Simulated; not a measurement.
# How long does r²SCAN take for Sn5Si2?

The system is a crystal of composition Sn5Si2. A run at the r²SCAN level (7 atoms, 8×8×8 k mesh) finished in 58 s, on 1 thread of an Intel Xeon Platinum 8259CL (Cascade Lake).

Cell: 7 atoms, space group I4/mmm, edges of 6.285 Å, angles of 101.1°, 101.1° and 128°, 25.13 Å³ per atom. Single points with forces and stress, run with an electronic-structure code. Settings: an 8×8×8 k mesh; no spin polarisation. Each run used 1 thread of an Intel Xeon Platinum 8259CL (Cascade Lake).

| Method | Basis | Gap (eV) | Pressure (GPa) | Largest force (eV/Å) | Wall time | Notes |
| --- | --- | --- | --- | --- | --- | --- |
| PBE | PAW, 420 eV | none | 0.0 | 0.001 | 2.6 min | also bands on a path, DOS, Bader charges, populations and fields on a grid |
| r²SCAN | PAW, 500 eV | none | −1.4 | 0.103 | 58 s |  |

No ratio is drawn from the two times, since the runs differ in settings.

The r²SCAN run was launched with `dft run input.yaml --threads 1 --pin off --max-ram 2560MiB --backend cpu --events-out ev --progress --plain --runs-dir out`.

Times are wall-clock times, each measured once on a host shared with other jobs, which makes it rough. The times of the program are those of a development build of December 2026. The results hold for the settings shown, and need not be converged.
